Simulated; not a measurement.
# Timings for CH2BBr: PBE, CCSD(T) and more

CH2BBr has 5 atoms, and is taken here as neutral and with spin multiplicity 1. A run at the CCSD(T)/def2-TZVPP level (138 basis functions) needed 18 s, on 2 threads of an Arm Neoverse V2. Every run below took under a minute.

Neighbour distances: C–Br 1.97 Å, B–Br 2.41 Å, B–C 1.55 Å, C–H 1.09 Å. Single points, computed with an electronic-structure code. Settings: def2-TZVPP (138 functions). Each run used 2 threads of an Arm Neoverse V2.

| Method | Energy (hartree) | Correlation energy (hartree) | HOMO–LUMO gap (eV) | Wall time | Notes |
| --- | --- | --- | --- | --- | --- |
| PBE-D4 | −2637.72904 | – | – | 1.2 s |  |
| r²SCAN-D4 | −2638.14871 | – | – | 2.8 s |  |
| B3LYP-D4 | −2638.24899 | – | – | 1.6 s |  |
| PBE0-D4 | −2637.82714 | – | 4.58 | 1.5 s |  |
| ωB97M-V | −2638.03703 | – | – | 5.5 s |  |
| CCSD(T) | −2636.60719 | −0.57132 | – | 18 s | 11 frozen orbitals |

With matching settings and hardware, r²SCAN-D4 took about 2.2 times as long as PBE-D4, ωB97M-V about 4.4 times and CCSD(T) about 14 times.

The CCSD(T) run was launched with `dft run in.yaml --threads 2 --pin off --events-out ev --progress --plain --max-ram 4352MiB`.

Each time is the wall time of a single run on a host shared with other jobs, which makes it rough. The times of the program are those of a development build of December 2026. Unless noted, its times include a search for a lower state from other starts. The results hold for the settings shown, and need not be converged.
